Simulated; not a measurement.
# CH4BrGe: results and run times by method

CH4BrGe (SMILES Br.[CH2][GeH]) has 7 atoms, and is taken here as neutral and with spin multiplicity 2. A run at the r²SCAN-D4/def2-SVP level (98 basis functions) needed 3.3 s, on 2 threads of an Arm Neoverse V1. Every run below took under ten seconds.

Neighbour distances: Ge–C 1.91 Å, Br–H 1.42 Å, Ge–H 1.67 Å, C–H 1.08 Å. No bond of normal length joins CH3Ge and HBr, which come within 1.73 Å. Single points, computed with an electronic-structure code. Settings: unrestricted. Each one ran with 2 threads of an Arm Neoverse V1.

| Method | Basis | Energy (hartree) | Wall time | Notes |
| --- | --- | --- | --- | --- |
| r²SCAN-D4 | def2-SVP (98 functions) | −4690.92626 | 3.3 s | no search from other starts |
| HF | STO-3G (45 functions) | −4636.01047 | 0.40 s |  |

No ratio is drawn from the two times, since the runs differ in settings. ⟨S²⟩ of the unrestricted determinant reaches 1.01, against 0.75 for a pure spin state.

The r²SCAN-D4/def2-SVP run was launched with `dft run input.yaml --threads 2 --pin off --max-ram 4350MiB --events-out events.jsonl --progress --plain --runs-dir runs`.

Times are wall-clock times, each measured once on a shared host, where other jobs can slow it. The program was a development build of December 2026, and later builds may differ in speed. Unless noted, its times include a search for a lower state from other starts. The results hold for the settings shown, and need not be converged.
